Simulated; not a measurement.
# GaGeH3O at 2 levels of theory: results, times and hardware

GaGeH3O has 6 atoms, and is taken here as neutral and with spin multiplicity 1. A run at the r²SCAN-D4/def2-SVP level (93 basis functions) finished in 1.5 s, on 2 threads of an Intel Xeon Platinum 8259CL (Cascade Lake).

Neighbour distances: Ge–O 2.21 Å, Ga–O 1.88 Å, Ge–H 1.67 Å, O–H 0.96 Å. Single points, run with an electronic-structure code. Each one ran with 2 threads of an Intel Xeon Platinum 8259CL (Cascade Lake).

| Method | Basis | Energy (hartree) | HOMO–LUMO gap (eV) | Wall time | Notes |
| --- | --- | --- | --- | --- | --- |
| r²SCAN-D4 | def2-SVP (93 functions) | −4078.27414 | 3.98 | 1.5 s | no search from other starts |
| HF | STO-3G (44 functions) | −4028.10764 | – | 1.6 s |  |

No cost ratio is given, since the runs differ in settings.

The r²SCAN-D4/def2-SVP run was launched with `dft run input.yaml --threads 2 --pin off --max-ram 4350MiB --events-out events.jsonl --progress --plain --runs-dir runs`.

Each time is the wall time of a single run on a host shared with other jobs, which makes it rough. The times of the program are those of a development build of December 2026. Unless noted, its times include a search for a lower state from other starts. Results belong to these settings; their convergence is not shown here.
